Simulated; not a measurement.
What PBE and CCSD(T) cost for Al2As2

Al2As2 has 4 atoms, and is taken here as neutral and with spin multiplicity 3, which need not be its ground state. A run at the CCSD(T)/def2-TZVPP level (180 basis functions) finished in 61 s, on 4 threads of an Intel Xeon Platinum 8259CL (Cascade Lake), building on an earlier run.

Neighbour distances: Al–As 2.41 Å, Al–Al 2.63 Å. Single points, computed with an electronic-structure code. Settings: unrestricted; no search from other starts. Hardware for each run: 4 threads of an Intel Xeon Platinum 8259CL (Cascade Lake).

Method        Basis                       Energy (hartree)  Correlation energy (hartree)  Wall time  Notes
PBE-D4        def2-TZVP (170 functions)   −4955.73407       –                             2.7 s      started from an earlier run
r²SCAN-D4     def2-TZVP (170 functions)   −4956.59282       –                             6.5 s      started from an earlier run
HF            6-31G (80 functions)        −4951.48773       –                             1.4 s
B3LYP-D4      6-31G (80 functions)        −4955.98432       –                             1.9 s
CAM-B3LYP-D4  def2-TZVP (170 functions)   −4956.88643       –                             8.5 s      started from an earlier run
PBE0-D4       def2-TZVP (170 functions)   −4955.89414       –                             6.5 s      started from an earlier run
PBE-QIDH      def2-TZVP (170 functions)   −4955.05163       –                             9.0 s      28 frozen orbitals; started from an earlier run
MP2           def2-TZVP (170 functions)   −4952.88723       −0.61331                      11 s       28 frozen orbitals; started from an earlier run
CCSD(T)       def2-TZVPP (180 functions)  −4952.94447       −0.67029                      61 s       28 frozen orbitals; started from an earlier run

On like hardware and at like settings, B3LYP-D4/6-31G took about 1.3 times as long as HF/6-31G. No ratio to HF/6-31G is drawn for the other higher levels, since the runs differ in settings. ⟨S²⟩ of the unrestricted determinant reaches 2.27, against 2.00 for a pure spin state.

The CCSD(T)/def2-TZVPP run was launched with:
    dft run in.yaml --threads 4 --pin off --events-out ev --progress --plain --max-ram 4787MiB

Each time is the wall time of a single run on a shared host, where other jobs can slow it. The times of the program are those of a development build of December 2026. Results belong to these settings; their convergence is not shown here.
